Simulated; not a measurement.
# How long does HSE06 take for YAgTe2?

The system is a crystal of composition YAgTe2. A run at the HSE06 level (8 atoms, 2×2×4 k mesh) took 2.6 min, on 4 threads of an Arm Neoverse V1. Every run below took under five minutes.

Cell: 8 atoms, space group P-42_1m, edges of 7.162, 7.162 and 4.670 Å, angles of 90°, 29.95 Å³ per atom. Single points with forces, stress and bands on a path, run with an electronic-structure code. Settings: no spin polarisation. Hardware for each run: 4 threads of an Arm Neoverse V1.

| Method | Basis | k mesh | Gap (eV) | Pressure (GPa) | Largest force (eV/Å) | Wall time | Notes |
| --- | --- | --- | --- | --- | --- | --- | --- |
| PBE | PAW, 420 eV | 4×4×6 | 0.86 | 0.3 | 0.072 | 37 s |  |
| r²SCAN | PAW, 500 eV | 4×4×6 | 1.15 | 0.0 | 0.002 | 34 s |  |
| HSE06 | PAW, 420 eV | 2×2×4 | 1.55 | −0.1 | 0.039 | 2.6 min | also fields on a grid |
| PBE0 | PAW, 420 eV | 2×2×4 | 2.20 | −0.1 | 0.038 | 2.7 min |  |

No ratio to PBE is drawn for r²SCAN, HSE06 or PBE0, since the runs differ in settings.

Starting cell: 8 atoms, space group P-42_1m, edges of 6.914, 6.914 and 4.713 Å, angles of 90°, 28.16 Å³ per atom. Relaxation of cell and atoms, computed with an electronic-structure code. Settings: plane waves to 500 eV with PAW; a 4×4×6 k mesh; no spin polarisation. r²SCAN+rVV10 took 3.2 min on 2 threads of an AMD EPYC 7R13 (Zen 3). Result: relaxed volume 29.31 Å³/atom, gap 1.11 eV.

The HSE06 run was launched with `dft run input.yaml --threads 4 --pin off --max-ram 5529MiB --backend cpu --events-out ev --progress --plain --runs-dir out`.

Times are wall-clock times, each measured once on a host shared with other jobs, which makes it rough. The program was a development build of December 2026, and later builds may differ in speed. Gaps are read on the k mesh, which can miss the band edges. Results belong to these settings; their convergence is not shown here.
